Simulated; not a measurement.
Ga9As9H28 at 2 levels of theory: results, times and hardware

Ga9As9H28 has 46 atoms, and is taken here as neutral and with spin multiplicity 3, which need not be its ground state. A run at the PBE0-D4/def2-TZVP level (1032 basis functions) took 35 s, on one NVIDIA H100 GPU and 11 threads of an AMD EPYC 7R13 (Zen 3).

Neighbour distances: Ga–As 2.41 to 2.57 Å, As–H 1.52 to 1.53 Å, Ga–H 1.57 to 1.60 Å. Single points, run with an electronic-structure code. Settings: def2-TZVP (1032 functions); unrestricted; no search from other starts; density fitting. Hardware for each run: one NVIDIA H100 GPU and 11 threads of an AMD EPYC 7R13 (Zen 3).

Method   Energy (hartree)  Wall time  Notes
PBE-D4   −37458.02731      20 s       started from an earlier run
PBE0-D4  −37458.98626      35 s

No cost ratio is given, since the runs differ in settings.

The PBE0-D4 run was launched with:
    dft run in.yaml --threads 11 --pin off --events-out ev --progress --plain --max-ram 174080MiB --backend cuda --devices 0, --max-vram 75GiB

Times are wall-clock times, each measured once on a shared host, where other jobs can slow it. The program was a development build of December 2026, and later builds may differ in speed. The results hold for the settings shown, and need not be converged.
